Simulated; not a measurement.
# What PBE and RPA@PBE cost for C15H24N3O3V

C15H24N3O3V has 46 atoms, and is taken here as neutral and with spin multiplicity 3, which need not be its ground state. A run at the RPA@PBE/def2-SVP level (445 basis functions) finished in 11 s, on one NVIDIA H100 GPU and 2 threads of an AMD EPYC 7R13 (Zen 3), building on an earlier run. Every run below took under a minute.

Neighbour distances include: V–O 1.97 to 2.00 Å, V–N 2.00 to 2.04 Å, C–O 1.28 to 1.29 Å, C–N 1.32 to 1.34 Å. Single points, run with an electronic-structure code. Settings: unrestricted; no search from other starts. Each run used one NVIDIA H100 GPU and 2 threads of an AMD EPYC 7R13 (Zen 3).

| Method | Basis | Energy (hartree) | Correlation energy (hartree) | Dipole (D) | Wall time | Notes |
| --- | --- | --- | --- | --- | --- | --- |
| BLYP-D4 | def2-TZVP (840 functions) | −1920.35438 | – | – | 11 s | density fitting; started from an earlier run |
| PBE-D4 | def2-TZVP (840 functions) | −1919.19730 | – | 3.61 | 11 s | density fitting; started from an earlier run; also forces |
| r²SCAN-D4 | def2-TZVP (840 functions) | −1920.02429 | – | – | 16 s | density fitting; started from an earlier run |
| HF | def2-TZVP (840 functions) | −1913.38225 | – | – | 19 s | density fitting; started from an earlier run |
| B3LYP-D4 | 6-31G (264 functions) | −1919.96506 | – | – | 12 s |  |
| PBE0-D4 | def2-TZVP (840 functions) | −1919.25172 | – | – | 15 s | density fitting; started from an earlier run |
| B2PLYP | def2-TZVP (840 functions) | −1919.53574 | – | – | 21 s | 26 frozen orbitals; density fitting; started from an earlier run |
| MP2 | def2-SVP (445 functions) | −1915.52736 | −3.34168 | – | 11 s | 26 frozen orbitals; started from an earlier run |
| RPA@PBE | def2-SVP (445 functions) | −1917.26873 | −5.41555 | – | 11 s | 26 frozen orbitals; started from an earlier run |

No ratio to PBE-D4/def2-TZVP is drawn for the higher levels, since the runs differ in settings.

The RPA@PBE/def2-SVP run was launched with `dft run in.yaml --threads 2 --pin off --events-out ev --progress --plain --max-ram 20480MiB --backend cuda --devices 0, --max-vram 18GiB`.

Times are wall-clock times, each measured once on a shared host, where other jobs can slow it. Other jobs may have used the GPU too. The program was a development build of December 2026, and later builds may differ in speed. Results belong to these settings; their convergence is not shown here.
